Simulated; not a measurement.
# How long does CCSD(T) take for C3H7Ge?

C3H7Ge (SMILES C[CH][CH][GeH2]) has 11 atoms, and is taken here as neutral and with spin multiplicity 2. A run at the CCSD(T)/def2-SVP level (109 basis functions) finished in 60 s, on 2 threads of an Arm Neoverse V1.

Neighbour distances: Ge–C 1.93 Å, C–C 1.35 to 1.50 Å, Ge–H 1.55 Å, C–H 1.10 Å. Single points, computed with an electronic-structure code. Settings: unrestricted. Each run used 2 threads of an Arm Neoverse V1.

| Method | Basis | Energy (hartree) | Correlation energy (hartree) | Dipole (D) | Wall time | Notes |
| --- | --- | --- | --- | --- | --- | --- |
| PBE0 | def2-TZVPD (228 functions) | −2195.09744 | – | 1.36 | 15 s | also forces |
| MP2 | def2-TZVPP (239 functions) | −2193.76811 | −0.73199 | – | 16 s | 12 frozen orbitals |
| CCSD(T) | def2-SVP (109 functions) | −2193.33511 | −0.69108 | – | 60 s | 12 frozen orbitals |

No ratio to PBE0/def2-TZVPD is drawn for MP2/def2-TZVPP or CCSD(T)/def2-SVP, since the runs differ in settings.

Another geometry was used too. Neighbour distances: Ge–C 1.96 Å, C–C 1.33 to 1.49 Å, Ge–H 1.55 Å, C–H 1.08 to 1.09 Å. Single point, run with an electronic-structure code. Settings: def2-SVP (109 functions); unrestricted; no search from other starts. r²SCAN-D4 took 5.1 s on 2 threads of an Arm Neoverse V1. Result: energy −2195.03284 hartree.

The CCSD(T)/def2-SVP run was launched with `dft run input.yaml --threads 2 --pin off --max-ram 4350MiB --events-out events.jsonl --progress --plain --runs-dir runs`.

Times are wall-clock times, each measured once on a shared host, where other jobs can slow it. The times of the program are those of a development build of December 2026. Unless noted, its times include a search for a lower state from other starts. Results belong to these settings; their convergence is not shown here.
